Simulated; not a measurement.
# Timings for C6HF4: PBE, B2PLYP and more

C6HF4 has 11 atoms, and is taken here with a charge of −1 and with spin multiplicity 1. A run at the B2PLYP/def2-TZVPPD level took 22 s, on 8 threads of an Intel Xeon Platinum 8259CL (Cascade Lake). Every run below took under a minute.

Neighbour distances: C–F 1.35 to 1.38 Å, C–C 1.37 to 1.39 Å, C–H 1.08 Å. Single points, run with an electronic-structure code. Settings: def2-TZVPPD. Each one ran with 8 threads of an Intel Xeon Platinum 8259CL (Cascade Lake).

| Method | Energy (hartree) | Wall time | Notes |
| --- | --- | --- | --- |
| LDA | −624.28241 | 3.6 s |  |
| PBE-D4 | −628.22265 | 4.9 s |  |
| r²SCAN-D4 | −628.57222 | 7.9 s |  |
| B3LYP-D4 | −628.87603 | 8.1 s |  |
| PBE0-D4 | −628.21798 | 8.0 s |  |
| ωB97M-V | −628.69766 | 18 s |  |
| B2PLYP | −628.45414 | 22 s | 10 frozen orbitals |

With matching settings and hardware, r²SCAN-D4 took about 1.6 times as long as PBE-D4, ωB97M-V about 3.8 times and B2PLYP about 4.5 times.

The B2PLYP run was launched with `dft run input.yaml --threads 8 --pin off --max-ram 22528MiB --backend cpu --events-out ev --progress --plain --runs-dir out`.

Each time is the wall time of a single run on a host shared with other jobs, which makes it rough. The program was a development build of December 2026, and later builds may differ in speed. Unless noted, its times include a search for a lower state from other starts. Results belong to these settings; their convergence is not shown here.
